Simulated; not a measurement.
How long does HSE06 take for KCNO?

The system is a crystal of composition KCNO. A run at the HSE06 level (8 atoms, 4×4×4 k mesh) took 47 s, on 4 threads of an Intel Xeon 6975P-C (Granite Rapids).

Cell: 8 atoms, space group Ima2, edges of 5.513 Å, angles of 102.1°, 113.7° and 112.9°, 15.93 Å³ per atom. Single points with forces, stress and bands on a path, run with an electronic-structure code. Settings: no spin polarisation. Each run used 4 threads of an Intel Xeon 6975P-C (Granite Rapids).

Method  Basis        k mesh  Gap (eV)  Pressure (GPa)  Largest force (eV/Å)  Wall time  Notes
PBE     PAW, 420 eV  6×6×6   4.93      3.0             0.778                 4.6 s
r²SCAN  PAW, 500 eV  6×6×6   5.42      0.0             0.002                 5.8 s      also fields on a grid
HSE06   PAW, 420 eV  4×4×4   6.36      0.0             0.669                 47 s
PBE0    PAW, 420 eV  4×4×4   7.13      −0.1            0.694                 48 s       also fields on a grid

No ratio to PBE is drawn for r²SCAN, HSE06 or PBE0, since the runs differ in settings.

Starting cell: 8 atoms, space group Ima2, edges of 5.655 Å, angles of 101.1°, 114.3° and 113.3°, 17.13 Å³ per atom. Relaxation of cell and atoms, run with an electronic-structure code. Further output: fields on a grid. Settings: plane waves to 500 eV with PAW; a 6×6×6 k mesh; no spin polarisation. r²SCAN took 30 s on 4 threads of an Intel Xeon 6975P-C (Granite Rapids). Result: relaxed volume 15.93 Å³/atom, gap 5.42 eV.

The HSE06 run was launched with:
    dft run input.yaml --threads 4 --pin off --max-ram 5529MiB --backend cpu --events-out ev --progress --plain --runs-dir out

Each time is the wall time of a single run on a host shared with other jobs, which makes it rough. The times of the program are those of a development build of December 2026. Gaps are read on the k mesh, which can miss the band edges. The results hold for the settings shown, and need not be converged.
